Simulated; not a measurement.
# The cost of calculations on BeMo30S64

The system is a supercell of composition BeMo30S64 with a charge of −4 per cell. A run at the HSE06 level (95 atoms, 1×1×1 shifted k mesh) needed 35 s, on one NVIDIA H100 GPU and 4 threads of an AMD EPYC 7R13 (Zen 3). Every run below took under a minute.

Cell: 95 atoms, edges of 12.489, 12.489 and 12.083 Å, angles of 90°, 90° and 120°, 17.18 Å³ per atom. Single points with forces, computed with an electronic-structure code. Settings: a 1×1×1 shifted k mesh; no spin polarisation. Each run used one NVIDIA H100 GPU and 4 threads of an AMD EPYC 7R13 (Zen 3).
- r²SCAN (plane waves to 500 eV with PAW (an earlier set)): 3.2 s; gap 0.17 eV, largest force 0.239 eV/Å
- HSE06 (plane waves to 420 eV with PAW (an earlier set)): 35 s; gap 0.48 eV, largest force 0.645 eV/Å

No cost ratio is given, since the runs differ in settings.

Times are wall-clock times, each measured once on a host shared with other jobs, which makes it rough. Other jobs may have used the GPU too. The program was a development build of December 2026, and later builds may differ in speed. Gaps lie between the cell's highest filled and lowest empty level on the k mesh. The results hold for the settings shown, and need not be converged.
